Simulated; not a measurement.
# How long does PBE0 take for Al8N7H22?

Al8N7H22 has 37 atoms, and is taken here as neutral and with spin multiplicity 2. A run at the PBE0-D4/def2-TZVP level (645 basis functions) finished in 6.5 s, on one NVIDIA H100 GPU and 2 threads of an AMD EPYC 7R13 (Zen 3), building on an earlier run. Every run below took under ten seconds.

Neighbour distances: Al–N 1.90 to 1.98 Å, Al–H 1.60 to 1.88 Å, N–H 1.03 to 1.04 Å. No bond of normal length joins Al8N7H21 and H, which come within 1.00 Å. Single points, computed with an electronic-structure code. Settings: def2-TZVP (645 functions); unrestricted; no search from other starts; density fitting; started from an earlier run. Hardware for each run: one NVIDIA H100 GPU and 2 threads of an AMD EPYC 7R13 (Zen 3).

| Method | Energy (hartree) | Wall time |
| --- | --- | --- |
| PBE-D4 | −2335.23396 | 5.0 s |
| PBE0-D4 | −2335.46214 | 6.5 s |

No ratio is drawn from the two times, because of a start from an earlier run.

The PBE0-D4 run was launched with `dft run in.yaml --threads 2 --pin off --events-out ev --progress --plain --max-ram 20480MiB --backend cuda --devices 0, --max-vram 18GiB`.

Times are wall-clock times, each measured once on a shared host, where other jobs can slow it. Other jobs may have used the GPU too. The program was a development build of December 2026, and later builds may differ in speed. The results hold for the settings shown, and need not be converged.
